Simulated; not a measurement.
# How long does PBE0 take for HfNH4OF3?

HfNH4OF3 has 10 atoms, and is taken here as neutral and with spin multiplicity 1. A geometry optimisation at the PBE0-D4/def2-SVP level (122 basis functions) finished in 46 s, on 2 threads of an AMD EPYC 9R45 (Zen 5). Every run below took under a minute.

Neighbour distances at the start: Hf–F 1.89 to 1.90 Å, Hf–O 2.28 Å, O–H 0.96 Å, N–H 1.02 Å. No bond of normal length joins HfHOF3 and NH3, which come within 2.27 Å. Geometry optimisation, computed with an electronic-structure code. Settings: def2-SVP (122 functions); core potential. PBE0-D4 took 46 s on 2 threads of an AMD EPYC 9R45 (Zen 5). Result: energy −479.51623 hartree, dipole 5.56 D.

Neighbour distances at the start: Hf–F 1.91 to 1.92 Å, Hf–O 2.03 Å, O–H 0.96 Å, N–H 1.02 to 1.04 Å. No bond of normal length joins HfHOF3 and NH3, which come within 2.22 Å. Geometry optimisation, computed with an electronic-structure code. Settings: def2-SVP (122 functions); core potential. r²SCAN-D4 took 30 s on 4 threads of an AMD EPYC 7B13 (Zen 3). Result: energy −479.78984 hartree, dipole 5.47 D.

The PBE0-D4 run was launched with `dft run input.yaml --threads 2 --pin off --max-ram 3072MiB --backend cpu --events-out ev --progress --plain --runs-dir out`.

Each time is the wall time of a single run on a shared host, where other jobs can slow it. The times of the program are those of a development build of December 2026. Unless noted, its times include a search for a lower state from other starts. The results hold for the settings shown, and need not be converged.
